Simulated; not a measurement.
The cost of calculations on Cu4TlS3

The system is a crystal of composition Cu4TlS3. A relaxation of cell and atoms at the r²SCAN level (8 atoms, 10×10×4 k mesh) needed 4.8 min, on 1 thread of an Arm Neoverse V1.

Starting cell: 8 atoms, space group P4/mmm, edges of 3.852, 3.852 and 9.399 Å, angles of 90°, 17.44 Å³ per atom. Relaxations of cell and atoms, computed with an electronic-structure code. Settings: a 10×10×4 k mesh; no spin polarisation. Each one ran with 1 thread of an Arm Neoverse V1.

Method  Basis        Relaxed volume (Å³/atom)  Gap (eV)  Wall time
PBE     PAW, 420 eV  18.00                     none      2.6 min
r²SCAN  PAW, 500 eV  17.50                     none      4.8 min

No ratio is drawn from the two times, since the runs differ in settings.

The r²SCAN run was launched with:
    dft run input.yaml --threads 1 --pin off --max-ram 2560MiB --backend cpu --events-out ev --progress --plain --runs-dir out

Times are wall-clock times, each measured once on a shared host, where other jobs can slow it. The times of the program are those of a development build of December 2026. The results hold for the settings shown, and need not be converged.
